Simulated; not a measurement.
# What PBE and MP2 cost for Ge5H4

Ge5H4 has 9 atoms, and is taken here with a charge of +1 and with spin multiplicity 2. A run at the MP2/def2-TZVP level (264 basis functions) finished in 33 s, on 4 threads of an Arm Neoverse V1, building on an earlier run. Every run below took under a minute.

Neighbour distances: Ge–Ge 2.34 to 2.77 Å, Ge–H 1.54 to 1.83 Å. Single points, run with an electronic-structure code. Settings: def2-TZVP (264 functions); unrestricted; no search from other starts; started from an earlier run. Each run used 4 threads of an Arm Neoverse V1.

| Method | Energy (hartree) | Correlation energy (hartree) | Wall time | Notes |
| --- | --- | --- | --- | --- |
| PBE-D4 | −10385.61879 | – | 11 s | also forces |
| r²SCAN-D4 | −10387.12221 | – | 27 s |  |
| PBE0-D4 | −10385.86683 | – | 30 s |  |
| PBE-QIDH | −10384.18802 | – | 50 s | 45 frozen orbitals |
| MP2 | −10380.06409 | −1.17610 | 33 s | 45 frozen orbitals |

No ratio to PBE-D4 is drawn for the higher levels, since the runs differ in settings. ⟨S²⟩ of the unrestricted determinant reaches 1.26, against 0.75 for a pure spin state.

The MP2 run was launched with `dft run in.yaml --threads 4 --pin off --events-out ev --progress --plain --max-ram 4787MiB`.

Times are wall-clock times, each measured once on a host shared with other jobs, which makes it rough. The program was a development build of December 2026, and later builds may differ in speed. The results hold for the settings shown, and need not be converged.
